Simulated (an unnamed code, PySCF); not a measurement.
# What CCSD(T) cost for C4H5N

C4H5N (SMILES C=C=CC=N) has 10 atoms, and is taken here as neutral and with spin multiplicity 1. A run at the CCSD(T)/def2-SVP level (95 basis functions) finished in 76 s in PySCF, on 1 thread of an Intel Xeon at 2.5 GHz (Skylake/Cascade Lake).

Neighbour distances: C–N 1.26 Å, C–C 1.29 to 1.46 Å, N–H 1.02 Å, C–H 1.08 to 1.09 Å. Single points, computed with PySCF 2.14.0. Each one ran with 1 thread of an Intel Xeon at 2.5 GHz (Skylake/Cascade Lake).

| Method | Basis | Energy (hartree) | Correlation energy (hartree) | HOMO–LUMO gap (eV) | Dipole (D) | Wall time | Notes |
| --- | --- | --- | --- | --- | --- | --- | --- |
| HF | def2-SVP (95 functions) | −208.58918 | – | 12.66 | 2.81 | 17 s | also forces |
| B3LYP | 6-31G* (85 functions) | −210.09837 | – | 5.74 | 2.69 | 64 s | Cartesian functions; also forces |
| PBE0 | def2-SVP (95 functions) | −209.68821 | – | 6.07 | 2.60 | 70 s | also forces |
| MP2 | 6-31G** (95 functions) | −209.43184 | −0.67787 | – | – | 44 s | 5 frozen orbitals; also forces |
| CCSD(T) | def2-SVP (95 functions) | −209.33735 | −0.74817 | – | – | 76 s | 5 frozen orbitals |

With matching settings and hardware, PBE0/def2-SVP took about 4.1 times as long as HF/def2-SVP. No ratio to HF/def2-SVP is drawn for B3LYP/6-31G*, MP2/6-31G** or CCSD(T)/def2-SVP, since the runs differ in settings.

Neighbour distances: C–N 1.26 Å, C–C 1.29 to 1.46 Å, N–H 1.02 Å, C–H 1.08 to 1.09 Å. Single point, run with the unnamed code. Settings: def2-SVP (95 functions); no search from other starts. r²SCAN-D4 result: energy −209.81298 hartree.

The CCSD(T)/def2-SVP run was launched with `OMP_NUM_THREADS=1 python run.py`.

Times are wall-clock times, each measured once on a host shared with other jobs, which makes it rough. Results belong to these settings; their convergence is not shown here.
